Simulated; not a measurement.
# B6P6: results and run times by method

B6P6 has 12 atoms, and is taken here with a charge of +1 and with spin multiplicity 2. A run at the PBE0-D4/def2-TZVP level (408 basis functions) took 68 s, on 4 threads of an Arm Neoverse V1. Every run below took under five minutes.

Neighbour distances: P–P 2.30 to 2.35 Å, B–P 1.88 to 2.38 Å, B–B 1.55 to 2.02 Å. Single points, computed with an electronic-structure code. Settings: def2-TZVP (408 functions); unrestricted; no search from other starts. Hardware for each run: 4 threads of an Arm Neoverse V1.

| Method | Energy (hartree) | Wall time | Notes |
| --- | --- | --- | --- |
| PBE-D4 | −2195.94081 | 25 s | started from an earlier run |
| HF | −2192.23778 | 57 s | started from an earlier run |
| PBE0-D4 | −2196.10430 | 68 s |  |

No ratio to PBE-D4 is drawn for PBE0-D4, since the runs differ in settings.

The PBE0-D4 run was launched with `dft run in.yaml --threads 4 --pin off --events-out ev --progress --plain --max-ram 6963MiB`.

Each time is the wall time of a single run on a shared host, where other jobs can slow it. The times of the program are those of a development build of December 2026. Results belong to these settings; their convergence is not shown here.
